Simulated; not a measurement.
# What HF and r²SCAN cost for C2H6FMoNO

C2H6FMoNO has 12 atoms, and is taken here as neutral and with spin multiplicity 1. A run at the r²SCAN-D4/def2-SVP level (131 basis functions) needed 4.2 s, on 2 threads of an Arm Neoverse V1.

Neighbour distances include: Mo–F 1.83 Å, Mo–O 1.88 Å, Mo–N 1.85 Å, Mo–C 2.11 Å. Single points, computed with an electronic-structure code. Each one ran with 2 threads of an Arm Neoverse V1.
- r²SCAN-D4 (def2-SVP, 131 functions; no search from other starts; core potential): 4.2 s; energy −377.42647 hartree, HOMO–LUMO gap 0.39 eV
- HF (STO-3G, 58 functions): 3.6 s; energy −4239.83176 hartree

No ratio is drawn from the two times, since the runs differ in settings.

The r²SCAN-D4/def2-SVP run was launched with `dft run input.yaml --threads 2 --pin off --max-ram 6090MiB --events-out events.jsonl --progress --plain --runs-dir runs`.

Times are wall-clock times, each measured once on a shared host, where other jobs can slow it. The program was a development build of December 2026, and later builds may differ in speed. Unless noted, its times include a search for a lower state from other starts. The results hold for the settings shown, and need not be converged.
